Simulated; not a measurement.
# Timings for Ta3Ru: PBE and r²SCAN

The system is a crystal of composition Ta3Ru. A run at the r²SCAN level (4 atoms, 10×10×14 k mesh) took 1.8 min, on 1 thread of an Intel Xeon at 2.7 GHz.

Cell: 4 atoms, space group P4/mmm, edges of 4.583, 4.583 and 3.227 Å, angles of 90°, 16.95 Å³ per atom. Single points with forces, stress, bands on a path, DOS, Bader charges, populations and fields on a grid, run with an electronic-structure code. Settings: a 10×10×14 k mesh; no spin polarisation. Each run used 1 thread of an Intel Xeon at 2.7 GHz.
- PBE (plane waves to 420 eV with PAW): 81 s; no gap, pressure 0.0 GPa
- r²SCAN (plane waves to 500 eV with PAW): 1.8 min; no gap, pressure −3.6 GPa

No cost ratio is given, since the runs differ in settings.

The r²SCAN run was launched with `dft run input.yaml --threads 1 --pin off --max-ram 2560MiB --backend cpu --events-out ev --progress --plain --runs-dir out`.

Times are wall-clock times, each measured once on a host shared with other jobs, which makes it rough. The program was a development build of December 2026, and later builds may differ in speed. The results hold for the settings shown, and need not be converged.
